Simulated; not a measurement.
# How long does r²SCAN take for RbCo2P2?

The system is a crystal of composition RbCo2P2. A relaxation of cell and atoms at the r²SCAN level (5 atoms, 14×14×14 k mesh) finished in 8.4 min, on 1 thread of an Arm Neoverse V1. Every run below took under ten minutes.

Starting cell: 5 atoms, space group I4/mmm, edges of 7.442 Å, angles of 151.3°, 151.3° and 41°, 18.94 Å³ per atom. Relaxations of cell and atoms, computed with an electronic-structure code. Settings: a 14×14×14 k mesh; no spin polarisation.
- PBE (plane waves to 420 eV with PAW): 1.8 min on 1 thread of an Arm Neoverse V2; relaxed volume 18.96 Å³/atom, no gap
- r²SCAN (plane waves to 500 eV with PAW): 8.4 min on 1 thread of an Arm Neoverse V1; relaxed volume 18.49 Å³/atom, no gap

No ratio is drawn from the two times, since the runs differ in hardware and settings.

The r²SCAN run was launched with `dft run input.yaml --threads 1 --pin off --max-ram 2560MiB --backend cpu --events-out ev --progress --plain --runs-dir out`.

Each time is the wall time of a single run on a host shared with other jobs, which makes it rough. The program was a development build of December 2026, and later builds may differ in speed. The results hold for the settings shown, and need not be converged.
